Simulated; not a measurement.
# C5Si3 at 3 levels of theory: results, times and hardware

C5Si3 has 8 atoms, and is taken here with a charge of −1 and with spin multiplicity 2. A run at the PBE0-D4/def2-TZVPD level (314 basis functions) took 52 s, on 4 threads of an Arm Neoverse V1. Every run below took under a minute.

Neighbour distances: Si–C 1.77 to 1.97 Å, C–C 1.41 to 1.48 Å. Single points, run with an electronic-structure code. Settings: def2-TZVPD (314 functions); unrestricted; no search from other starts. Hardware for each run: 4 threads of an Arm Neoverse V1.

| Method | Energy (hartree) | Wall time | Notes |
| --- | --- | --- | --- |
| PBE-D4 | −1058.27288 | 12 s | started from an earlier run |
| r²SCAN-D4 | −1058.73207 | 25 s | started from an earlier run |
| PBE0-D4 | −1058.33419 | 52 s |  |

No ratio to PBE-D4 is drawn for r²SCAN-D4 or PBE0-D4, because of different settings or a start from an earlier run. The highest filled level lies above zero in at least one run, where the extra charge is then held only by the finite basis.

The PBE0-D4 run was launched with `dft run in.yaml --threads 4 --pin off --events-out ev --progress --plain --max-ram 8704MiB`.

Each time is the wall time of a single run on a host shared with other jobs, which makes it rough. The program was a development build of December 2026, and later builds may differ in speed. The results hold for the settings shown, and need not be converged.
